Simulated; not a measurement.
# The cost of calculations on B2H6Se2

B2H6Se2 (SMILES [BH3-][Se][Se][BH3-]) has 10 atoms, and is taken here with a charge of −2 and with spin multiplicity 1. A geometry optimisation at the PBE0-D4/def2-TZVPPD level (290 basis functions) finished in 95 s, on 4 threads of an Arm Neoverse V2.

Neighbour distances at the start: Se–Se 2.43 Å, B–Se 2.11 Å, B–H 1.24 to 1.26 Å. Geometry optimisations, run with an electronic-structure code.
- PBE-D4 (def2-SVPD, 170 functions): 9.5 s on 4 threads of an AMD EPYC 7R13 (Zen 3); energy −4855.00159 hartree
- HF (def2-SVPD, 170 functions): 44 s on 4 threads of an AMD EPYC 7R13 (Zen 3); energy −4851.87498 hartree
- PBE0-D4 (def2-TZVPPD, 290 functions): 95 s on 4 threads of an Arm Neoverse V2; energy −4855.81014 hartree

No ratio to PBE-D4/def2-SVPD is drawn for PBE0-D4/def2-TZVPPD, since the runs differ in hardware and settings.

The PBE0-D4/def2-TZVPPD run was launched with `dft run input.yaml --threads 4 --pin off --max-ram 10240MiB --backend cpu --events-out ev --progress --plain --runs-dir out`.

Each time is the wall time of a single run on a shared host, where other jobs can slow it. The times of the program are those of a development build of December 2026. Unless noted, its times include a search for a lower state from other starts. Results belong to these settings; their convergence is not shown here.
